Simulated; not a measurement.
# GeH2Br: results and run times by method

GeH2Br has 4 atoms, and is taken here with a charge of +1 and with spin multiplicity 1. A run at the CCSD(T)/def2-TZVPP level (124 basis functions) took 9.0 s, on 2 threads of an Intel Xeon 6975P-C (Granite Rapids). Every run below took under ten seconds.

Neighbour distances: Ge–Br 2.40 Å, Br–H 1.52 Å. Single points, run with an electronic-structure code. Settings: def2-TZVPP (124 functions). Hardware for each run: 2 threads of an Intel Xeon 6975P-C (Granite Rapids).
- PBE-D4: 1.9 s; energy −4651.21396 hartree
- r²SCAN-D4: 3.1 s; energy −4651.87300 hartree
- B3LYP-D4: 1.2 s; energy −4651.98574 hartree
- PBE0-D4: 1.4 s; energy −4651.34148 hartree, HOMO–LUMO gap 2.21 eV
- ωB97M-V: 3.6 s; energy −4651.62845 hartree
- CCSD(T) (18 frozen orbitals): 9.0 s; energy −4649.04341 hartree, correlation energy −0.56295 hartree

At the same numerical settings on the same kind of machine, r²SCAN-D4 took about 1.7 times as long as PBE-D4, ωB97M-V about 2.0 times and CCSD(T) about 4.9 times.

The CCSD(T) run was launched with `dft run in.yaml --threads 2 --pin off --events-out ev --progress --plain --max-ram 4352MiB`.

Times are wall-clock times, each measured once on a host shared with other jobs, which makes it rough. The times of the program are those of a development build of December 2026. Unless noted, its times include a search for a lower state from other starts. The results hold for the settings shown, and need not be converged.
